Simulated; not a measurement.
# Timings for C12H5F3S5: PBE, PBE0 and more

C12H5F3S5 has 25 atoms, and is taken here with a charge of +1 and with spin multiplicity 2. A run at the PBE0-D4/def2-TZVP level (680 basis functions) needed 19 s, on one NVIDIA H100 GPU and 2 threads of an AMD EPYC 7R13 (Zen 3). Every run below took under a minute.

Neighbour distances include: C–S 1.73 to 1.75 Å, C–F 1.34 Å, C–C 1.38 to 1.44 Å, S–H 1.35 to 1.36 Å. Single points, computed with an electronic-structure code. Settings: def2-TZVP (680 functions); unrestricted; no search from other starts; density fitting. Hardware for each run: one NVIDIA H100 GPU and 2 threads of an AMD EPYC 7R13 (Zen 3).
- PBE-D4 (started from an earlier run): 17 s; energy −2749.22690 hartree
- CAM-B3LYP-D4 (started from an earlier run): 16 s; energy −2750.59249 hartree
- PBE0-D4: 19 s; energy −2749.37636 hartree

No ratio to PBE-D4 is drawn for CAM-B3LYP-D4 or PBE0-D4, because of different settings or a start from an earlier run. A busy host probably lengthened the runs of PBE-D4, CAM-B3LYP-D4 and PBE0-D4.

The PBE0-D4 run was launched with `dft run in.yaml --threads 2 --pin off --events-out ev --progress --plain --max-ram 32768MiB --backend cuda --devices 0, --max-vram 18GiB`.

Times are wall-clock times, each measured once on a host shared with other jobs, which makes it rough. Other jobs may have used the GPU too. The program was a development build of December 2026, and later builds may differ in speed. The results hold for the settings shown, and need not be converged.
